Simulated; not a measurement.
C3H9BrSn at 8 levels of theory: results, times and hardware

C3H9BrSn has 14 atoms, and is taken here with a charge of +1 and with spin multiplicity 2. A run at the CCSD(T)/def2-TZVPP level (317 basis functions) took 2.2 min, on one NVIDIA H100 GPU and 2 threads of an AMD EPYC 7R13 (Zen 3). Every run below took under five minutes.

Neighbour distances: Sn–Br 2.51 Å, Sn–C 2.13 Å, C–H 1.09 Å. Single points, computed with an electronic-structure code. Settings: unrestricted; core potential. Each one ran with one NVIDIA H100 GPU and 2 threads of an AMD EPYC 7R13 (Zen 3).

Method     Basis                       Energy (hartree)  Correlation energy (hartree)  Wall time  Notes
PBE-D4     def2-TZVPP (317 functions)  −2907.40734       –                             33 s
r²SCAN-D4  def2-TZVPP (317 functions)  −2907.95302       –                             33 s
B3LYP-D4   def2-TZVPP (317 functions)  −2908.08389       –                             36 s
PBE0-D4    def2-TZVPP (317 functions)  −2907.52022       –                             73 s
ωB97M-V    def2-TZVPP (317 functions)  −2907.67079       –                             77 s
B2PLYP     def2-TZVPP (317 functions)  −2907.23906       –                             55 s       16 frozen orbitals
MP2        def2-QZVPP (612 functions)  −2906.11743       −1.67150                      94 s       16 frozen orbitals
CCSD(T)    def2-TZVPP (317 functions)  −2905.58799       −1.19970                      2.2 min    16 frozen orbitals

No ratio to PBE-D4/def2-TZVPP is drawn for the higher levels, because of different settings or searches for a lower state.

The CCSD(T)/def2-TZVPP run was launched with:
    dft run in.yaml --threads 2 --pin off --events-out ev --progress --plain --max-ram 32768MiB --backend cuda --devices 0, --max-vram 18GiB

Each time is the wall time of a single run on a shared host, where other jobs can slow it. Other jobs may have used the GPU too. The times of the program are those of a development build of December 2026. Unless noted, its times include a search for a lower state from other starts. The results hold for the settings shown, and need not be converged.
